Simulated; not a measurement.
# The cost of calculations on Si2Sb5Se

The system is a crystal of composition Si2Sb5Se. A run at the r²SCAN level (8 atoms, 12×12×4 k mesh) finished in 92 s, on 1 thread of an Intel Xeon Platinum 8175M (Skylake).

Cell: 8 atoms, space group P-3m1, edges of 4.080, 4.080 and 14.199 Å, angles of 90°, 90° and 120°, 25.59 Å³ per atom. Single points with forces and stress, computed with an electronic-structure code. Settings: no spin polarisation. Each run used 1 thread of an Intel Xeon Platinum 8175M (Skylake).

| Method | Basis | k mesh | Gap (eV) | Pressure (GPa) | Largest force (eV/Å) | Wall time |
| --- | --- | --- | --- | --- | --- | --- |
| PBE | PAW, 420 eV | 6×6×2 | none | −0.1 | 0.085 | 9.8 s |
| r²SCAN | PAW, 500 eV | 12×12×4 | none | −1.0 | 0.139 | 92 s |

No ratio is drawn from the two times, since the runs differ in settings.

The r²SCAN run was launched with `dft run input.yaml --threads 1 --pin off --max-ram 2560MiB --backend cpu --events-out ev --progress --plain --runs-dir out`.

Each time is the wall time of a single run on a host shared with other jobs, which makes it rough. The program was a development build of December 2026, and later builds may differ in speed. The results hold for the settings shown, and need not be converged.
